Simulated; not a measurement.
# C5H4BNO: results and run times by method

C5H4BNO (SMILES Bc1ccc(C#N)o1) has 12 atoms, and is taken here as neutral and with spin multiplicity 1. A run at the CCSD(T)/def2-SVP level (132 basis functions) took 13 s, on 2 threads of an Intel Xeon 6975P-C (Granite Rapids). Every run below took under a minute.

Neighbour distances include: C–O 1.34 to 1.38 Å, C–N 1.16 Å, C–C 1.38 to 1.42 Å, B–C 1.52 Å. Single points, run with an electronic-structure code. Hardware for each run: 2 threads of an Intel Xeon 6975P-C (Granite Rapids).

| Method | Basis | Energy (hartree) | Correlation energy (hartree) | Wall time | Notes |
| --- | --- | --- | --- | --- | --- |
| MP2 | def2-TZVPP (304 functions) | −347.02909 | −1.28702 | 9.0 s | 8 frozen orbitals |
| CCSD(T) | def2-SVP (132 functions) | −346.48393 | −1.13553 | 13 s | 8 frozen orbitals |

No ratio is drawn from the two times, since the runs differ in settings.

Another geometry was used too. Neighbour distances include: C–O 1.34 to 1.36 Å, C–N 1.15 Å, C–C 1.38 to 1.40 Å, B–C 1.53 Å. Single point, computed with an electronic-structure code. Settings: def2-SVP (132 functions); no search from other starts. r²SCAN-D4 took 1.3 s on 2 threads of an Intel Xeon 6975P-C (Granite Rapids). Result: energy −347.24940 hartree, HOMO–LUMO gap 3.55 eV.

The CCSD(T)/def2-SVP run was launched with `dft run input.yaml --threads 2 --pin off --max-ram 5220MiB --events-out events.jsonl --progress --plain --runs-dir runs`.

Each time is the wall time of a single run on a shared host, where other jobs can slow it. The program was a development build of December 2026, and later builds may differ in speed. Unless noted, its times include a search for a lower state from other starts. Results belong to these settings; their convergence is not shown here.
